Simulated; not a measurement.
# The cost of calculations on C4HF5

C4HF5 has 10 atoms, and is taken here with a charge of −1 and with spin multiplicity 2. A run at the ωB97M-V/def2-SVPD level (203 basis functions) took 54 s, on 4 threads of an AMD EPYC 9R14 (Zen 4). Every run below took under a minute.

Neighbour distances: C–F 1.30 to 1.34 Å, C–C 1.33 to 1.57 Å, C–H 1.08 Å. Single points, computed with an electronic-structure code. Settings: unrestricted. Each one ran with 4 threads of an AMD EPYC 9R14 (Zen 4).

| Method | Basis | Energy (hartree) | Wall time | Notes |
| --- | --- | --- | --- | --- |
| ωB97 | STO-3G (46 functions) | −642.79610 | 1.6 s |  |
| ωB97M-V | def2-SVPD (203 functions) | −651.52618 | 54 s | also forces |

No cost ratio is given, since the runs differ in settings.

The ωB97M-V/def2-SVPD run was launched with `dft run in.yaml --threads 4 --pin off --events-out ev --progress --plain --max-ram 11315MiB`.

Times are wall-clock times, each measured once on a host shared with other jobs, which makes it rough. The times of the program are those of a development build of December 2026. Unless noted, its times include a search for a lower state from other starts. Results belong to these settings; their convergence is not shown here.
